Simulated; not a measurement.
# C2H6GaN: results and run times by method

C2H6GaN has 10 atoms, and is taken here as neutral and with spin multiplicity 1. A run at the CCSD(T)/def2-TZVPP level (225 basis functions) took 1.7 min, on 4 threads of an Arm Neoverse V1. Every run below took under five minutes.

Neighbour distances: C–N 1.28 to 1.44 Å, Ga–H 1.66 Å, C–H 1.09 to 1.10 Å. No bond of normal length joins C2H5N and GaH, which come within 2.60 Å. Single points, computed with an electronic-structure code. Each run used 4 threads of an Arm Neoverse V1.

| Method | Basis | Energy (hartree) | Correlation energy (hartree) | HOMO–LUMO gap (eV) | Dipole (D) | Wall time | Notes |
| --- | --- | --- | --- | --- | --- | --- | --- |
| PBE-D4 | def2-TZVPP (225 functions) | −2058.95227 | – | 2.54 | 1.52 | 2.3 s | also forces |
| r²SCAN-D4 | def2-TZVPP (225 functions) | −2059.31618 | – | 2.89 | 1.64 | 4.4 s | also forces |
| PBE0-D4 | def2-TZVPP (225 functions) | −2058.99767 | – | 4.20 | – | 2.5 s |  |
| ωB97M-V | def2-TZVPP (225 functions) | −2059.23762 | – | 7.91 | 1.90 | 11 s | also forces |
| ωB97X-V | def2-TZVPP (225 functions) | −2059.18556 | – | 8.18 | – | 7.0 s |  |
| B2PLYP | def2-TZVPP (225 functions) | −2058.92590 | – | – | – | 4.9 s | 12 frozen orbitals |
| MP2 | def2-QZVPP (440 functions) | −2058.00117 | −1.04960 | – | – | 22 s | 12 frozen orbitals |
| CCSD(T) | def2-TZVPP (225 functions) | −2057.73627 | −0.83115 | – | – | 1.7 min | 12 frozen orbitals |

With matching settings and hardware, r²SCAN-D4/def2-TZVPP took about 1.9 times as long as PBE-D4/def2-TZVPP, and ωB97M-V/def2-TZVPP about 4.7 times. No ratio to PBE-D4/def2-TZVPP is drawn for the other higher levels, since the runs differ in settings.

The CCSD(T)/def2-TZVPP run was launched with `dft run in.yaml --threads 4 --pin off --events-out ev --progress --plain --max-ram 10444MiB`.

Times are wall-clock times, each measured once on a host shared with other jobs, which makes it rough. The program was a development build of December 2026, and later builds may differ in speed. Unless noted, its times include a search for a lower state from other starts. Results belong to these settings; their convergence is not shown here.
